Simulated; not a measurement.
# The cost of calculations on LaMoN3

The system is a crystal of composition LaMoN3. A run at the r²SCAN level (20 atoms, 4×4×5 k mesh) took 85 s, on 1 thread of an Intel Xeon 6975P-C (Granite Rapids). Every run below took under five minutes.

Cell: 20 atoms, space group C2/c, edges of 7.387, 7.387 and 6.303 Å, angles of 103°, 103° and 86°, 16.32 Å³ per atom. Single points with forces, stress, populations and field gradients, computed with an electronic-structure code. Settings: a 4×4×5 k mesh; no spin polarisation. Each run used 1 thread of an Intel Xeon 6975P-C (Granite Rapids).

| Method | Basis | Gap (eV) | Pressure (GPa) | Largest force (eV/Å) | Wall time |
| --- | --- | --- | --- | --- | --- |
| PBE | PAW, 420 eV | 2.18 | 2.2 | 0.450 | 48 s |
| r²SCAN | PAW, 500 eV | 2.44 | 0.2 | 0.033 | 85 s |

No cost ratio is given, since the runs differ in settings.

The r²SCAN run was launched with `dft run input.yaml --threads 1 --pin off --max-ram 2560MiB --backend cpu --events-out ev --progress --plain --runs-dir out`.

Each time is the wall time of a single run on a host shared with other jobs, which makes it rough. The program was a development build of December 2026, and later builds may differ in speed. Gaps are read on the k mesh, which can miss the band edges. Results belong to these settings; their convergence is not shown here.
